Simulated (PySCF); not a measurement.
# What CAM-B3LYP and PBE0 cost for C4H8O4SSi

C4H8O4SSi (SMILES COC(=O)[SiH](OC=O)SC) has 18 atoms, and is taken here as neutral and with spin multiplicity 1. An NMR calculation at the PBE0/pcSseg-1 level (224 basis functions) needed 1.8 min in PySCF, on 1 thread of an Arm Neoverse N1. Every run below took under five minutes.

Neighbour distances include: Si–S 2.12 Å, Si–O 1.66 Å, C–S 1.83 Å, Si–C 1.92 Å. NMR calculation, run with PySCF 2.14.0 (with in-house routines). Settings: pcSseg-1 (224 functions); density fitting. CAM-B3LYP took 1.7 min on 1 thread of an Arm Neoverse N1. Result: mean C shielding 81.3 ppm, mean H shielding 27.73 ppm, HOMO–LUMO gap 8.77 eV.

Neighbour distances include: Si–S 2.12 Å, Si–O 1.66 Å, C–S 1.83 Å, Si–C 1.92 Å. NMR calculation with field gradients and fields on a grid, computed with PySCF 2.14.0 (with in-house routines). Settings: pcSseg-1 (224 functions); density fitting. PBE0 took 1.8 min on 1 thread of an Arm Neoverse N1. Result: mean C shielding 83.7 ppm, mean H shielding 27.62 ppm, HOMO–LUMO gap 6.28 eV.

Times are wall-clock times, each measured once on a shared host, where other jobs can slow it. Results belong to these settings; their convergence is not shown here.
